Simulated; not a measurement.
# Timings for SiPHO2: HF and r²SCAN

SiPHO2 (SMILES O=[SiH][O+]=[P-]) has 5 atoms, and is taken here as neutral and with spin multiplicity 1. A run at the r²SCAN-D4/def2-SVP level (69 basis functions) finished in 2.3 s, on 1 thread of an Arm Neoverse V2. Every run below took under ten seconds.

Neighbour distances: P–O 1.60 Å, Si–O 1.50 to 1.62 Å, Si–H 1.44 Å. Single points, run with an electronic-structure code. Hardware for each run: 1 thread of an Arm Neoverse V2.
- r²SCAN-D4 (def2-SVP, 69 functions; no search from other starts): 2.3 s; energy −781.38698 hartree
- HF (STO-3G, 29 functions): 0.26 s; energy −770.61554 hartree

No cost ratio is given, since the runs differ in settings.

The r²SCAN-D4/def2-SVP run was launched with `dft run input.yaml --threads 1 --pin off --max-ram 2610MiB --events-out events.jsonl --progress --plain --runs-dir runs`.

Each time is the wall time of a single run on a shared host, where other jobs can slow it. The program was a development build of December 2026, and later builds may differ in speed. Unless noted, its times include a search for a lower state from other starts. Results belong to these settings; their convergence is not shown here.
